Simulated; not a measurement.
# How long does r²SCAN take for La4Ge7?

The system is a periodic cell of composition La4Ge7. A run at the r²SCAN level (22 atoms, 6×6×3 k mesh) finished in 20 min, on 2 threads of an Arm Neoverse N1.

Cell: 22 atoms, space group C222_1, edges of 7.749, 7.749 and 12.363 Å, angles of 90°, 90° and 133°, 24.68 Å³ per atom. Single points with forces, stress, populations and field gradients, run with an electronic-structure code. Settings: a 6×6×3 k mesh; no spin polarisation. Each one ran with 2 threads of an Arm Neoverse N1.
- PBE (plane waves to 420 eV with PAW): 9.9 min; no gap, pressure 0.6 GPa, largest force 0.276 eV/Å
- r²SCAN (plane waves to 500 eV with PAW; also fields on a grid): 20 min; no gap, pressure 0.1 GPa, largest force 0.020 eV/Å

No cost ratio is given, since the runs differ in settings.

The r²SCAN run was launched with `dft run input.yaml --threads 2 --pin off --max-ram 5120MiB --backend cpu --events-out ev --progress --plain --runs-dir out`.

Times are wall-clock times, each measured once on a shared host, where other jobs can slow it. The times of the program are those of a development build of December 2026. The results hold for the settings shown, and need not be converged.
